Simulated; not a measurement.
How long does CCSD(T) take for GaSiNH5F3?

GaSiNH5F3 (SMILES [F][Ga-]([F])([F])[NH2+][SiH3]) has 11 atoms, and is taken here as neutral and with spin multiplicity 1. A run at the CCSD(T)/def2-SVP level (131 basis functions) finished in 22 s, on 4 threads of an Arm Neoverse V1. Every run below took under a minute.

Neighbour distances include: Ga–F 1.76 Å, Ga–N 2.04 Å, Si–N 1.81 Å, Si–H 1.47 to 1.48 Å. Single points, run with an electronic-structure code. Each run used 4 threads of an Arm Neoverse V1.

Method        Basis                       Energy (hartree)  Correlation energy (hartree)  HOMO–LUMO gap (eV)  Dipole (D)  Wall time  Notes
LDA           def2-TZVPP (284 functions)  −2565.42528       –                             6.29                –           1.9 s
BLYP-D4       def2-TZVPP (284 functions)  −2572.03391       –                             6.33                –           2.9 s
B97M-V        def2-TZVPP (284 functions)  −2571.43206       –                             7.03                –           13 s
r²SCAN-D4     def2-TZVPP (284 functions)  −2571.81214       –                             7.21                6.09        7.0 s      also forces
CAM-B3LYP-D4  def2-TZVPP (284 functions)  −2572.04591       –                             11.29               –           6.5 s
HSE06-D4      def2-TZVPP (284 functions)  −2571.25117       –                             8.15                –           6.0 s
PBE0-D4       def2-TZVPP (284 functions)  −2571.27382       –                             8.93                –           5.5 s
B2PLYP        def2-TZVPP (284 functions)  −2571.31726       –                             –                   –           9.0 s      18 frozen orbitals
MP2           def2-TZVPP (284 functions)  −2569.56136       −1.32886                      –                   –           6.0 s      18 frozen orbitals
RPA@PBE       def2-TZVPP (284 functions)  −2570.18496       −2.05598                      –                   –           8.5 s      18 frozen orbitals
CCSD(T)       def2-SVP (131 functions)    −2568.52875       −1.09817                      –                   –           22 s       18 frozen orbitals

At the same numerical settings on the same kind of machine, B2PLYP/def2-TZVPP took about 4.7 times as long as LDA/def2-TZVPP, MP2/def2-TZVPP about 3.2 times and RPA@PBE/def2-TZVPP about 4.5 times. No ratio to LDA/def2-TZVPP is drawn for r²SCAN-D4/def2-TZVPP or CCSD(T)/def2-SVP, since the runs differ in settings.

The CCSD(T)/def2-SVP run was launched with:
    dft run in.yaml --threads 4 --pin off --events-out ev --progress --plain --max-ram 11315MiB

Each time is the wall time of a single run on a host shared with other jobs, which makes it rough. The times of the program are those of a development build of December 2026. Unless noted, its times include a search for a lower state from other starts. The results hold for the settings shown, and need not be converged.
